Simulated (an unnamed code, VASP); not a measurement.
# Timings for Na2SrO2: PBE, HSE06 and more

The system is a crystal of composition Na2SrO2. A run at the HSE06 level (5 atoms, 6×6×4 k mesh) finished in 19 min in VASP, with 4 MPI ranks on an Intel Xeon Platinum 8488C (Sapphire Rapids).

Cell: 5 atoms, space group P-3m1, edges of 3.789, 3.789 and 6.271 Å, angles of 90°, 90° and 120°, 15.60 Å³ per atom. Single points with forces and stress, run with VASP 6.6.1. Settings: plane waves to 520 eV with PAW (Na_pv, O, Sr_sv); a 6×6×4 k mesh; no spin polarisation.

| Method | Gap (eV) | Pressure (GPa) | Largest force (eV/Å) | Wall time | Hardware | Notes |
| --- | --- | --- | --- | --- | --- | --- |
| PBE | 2.61 | 0.3 | 0.029 | 40 s | 1 MPI rank, Intel Xeon Platinum 8375C (Ice Lake) | also fields on a grid |
| r²SCAN | 3.20 | −2.1 | 0.109 | 2.3 min | 1 MPI rank, Intel Xeon Platinum 8375C (Ice Lake) |  |
| HSE06 | 4.02 | −1.8 | 0.056 | 19 min | 4 MPI ranks, Intel Xeon Platinum 8488C (Sapphire Rapids) | PRECFOCK = Fast; also fields on a grid |

No ratio to PBE is drawn for r²SCAN or HSE06, since the runs differ in hardware or settings. From PBE to HSE06 the gap goes from 2.61 to 4.02 eV. The times of r²SCAN and HSE06 include a first step with PBE, which took 33 s and 11 s.

The cell is the same as above. Single points, run with the unnamed code. Settings: a 6×6×4 k mesh; no spin polarisation. Each one ran with 1 thread of an Arm Neoverse V2.

| Method | Basis | Gap (eV) | Pressure (GPa) | Largest force (eV/Å) | Notes |
| --- | --- | --- | --- | --- | --- |
| PBE | PAW, 420 eV | 2.63 | 0.0 | 0.006 | also forces, stress, bands on a path, DOS, Bader charges, populations and fields on a grid |
| r²SCAN | PAW, 500 eV | 3.19 | – | – | started from an earlier run; also analysis of states |
| HSE06 | PAW, 420 eV | 4.05 | −2.1 | 0.044 | also forces, stress, bands on a path, DOS, populations and fields on a grid |

No ratio to PBE is drawn for r²SCAN or HSE06, since the runs differ in settings. The gap is 1.42 eV wider with HSE06 than with PBE.

Each step of the HSE06 (VASP) run was launched with `mpirun -np 4 vasp_std > vasp.out`.

Times are wall-clock times, each measured once on a host shared with other jobs, which makes it rough. The unnamed code was a development build of December 2026. Gaps are read on the k mesh, which can miss the band edges. The results hold for the settings shown, and need not be converged.
